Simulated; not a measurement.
What PBE and CCSDT(Q) cost for BSiNH

BSiNH has 4 atoms, and is taken here with a charge of +1 and with spin multiplicity 1. A run at the CCSDT(Q)/cc-pVTZ level (108 basis functions) took 18 s, on one NVIDIA H100 GPU and 2 threads of an AMD EPYC 7R13 (Zen 3).

Neighbour distances: Si–N 1.77 Å, B–Si 2.00 Å, B–N 1.37 Å, N–H 1.01 Å. Single points, computed with an electronic-structure code.

Method         Basis                       Energy (hartree)  Correlation energy (hartree)  Wall time  Hardware                                            Notes
PBE            cc-pVTZ (108 functions)     −369.10248        –                             6.0 s      1 thread, AMD EPYC 7R13 (Zen 3)                     unrestricted
r²SCAN         cc-pVTZ (108 functions)     −369.27616        –                             8.5 s      1 thread, AMD EPYC 7R13 (Zen 3)                     unrestricted; also forces
HF             cc-pVTZ (108 functions)     −368.34866        –                             4.1 s      1 thread, AMD EPYC 7R13 (Zen 3)                     unrestricted
B3LYP          cc-pVTZ (108 functions)     −369.37533        –                             8.5 s      1 thread, AMD EPYC 7R13 (Zen 3)                     unrestricted
r²SCANh        cc-pVTZ (108 functions)     −369.27007        –                             8.5 s      1 thread, AMD EPYC 7R13 (Zen 3)                     unrestricted
ωB97M-V        cc-pVTZ (108 functions)     −369.31910        –                             18 s       1 thread, AMD EPYC 7R13 (Zen 3)                     unrestricted; also forces
B2PLYP         cc-pVTZ (108 functions)     −369.16882        –                             11 s       1 thread, AMD EPYC 7R13 (Zen 3)                     7 frozen orbitals; unrestricted
RPA@PBE        cc-pVTZ (108 functions)     −368.91566        −0.60483                      7.5 s      1 thread, AMD EPYC 7R13 (Zen 3)                     7 frozen orbitals; unrestricted
MRCISD+Q(8,8)  cc-pVDZ (51 functions)      −368.63703        –                             29 s       1 thread, AMD EPYC                                  frozen core
CCSD(T)        cc-pVTZ (108 functions)     −368.73783        −0.40287                      16 s       1 thread, AMD EPYC 7R13 (Zen 3)                     7 frozen orbitals; also forces
CCSD(T)        def2-QZVPP (214 functions)  −368.76929        −0.42346                      43 s       1 thread, Arm Neoverse V1                           7 frozen orbitals
CCSDT(Q)       cc-pVTZ (108 functions)     −368.74026        −0.40531                      18 s       1 × NVIDIA H100 + 2 threads, AMD EPYC 7R13 (Zen 3)  7 frozen orbitals

No ratio to PBE/cc-pVTZ is drawn for the higher levels, because of different hardware or settings or searches for a lower state. ⟨S²⟩ of the unrestricted determinant reaches 0.69, against 0.00 for a pure spin state. CCSDT(Q)/cc-pVTZ lies 2.43 millihartree below CCSD(T)/cc-pVTZ.

The CCSDT(Q)/cc-pVTZ run was launched with:
    dft run in.yaml --threads 2 --pin off --events-out ev --progress --plain --max-ram 24576MiB --backend cuda --devices 0, --max-vram 18GiB

Each time is the wall time of a single run on a shared host, where other jobs can slow it. Other jobs may have used the GPU too. The times of the program are those of a development build of December 2026. Unless noted, its times include a search for a lower state from other starts. The results hold for the settings shown, and need not be converged.
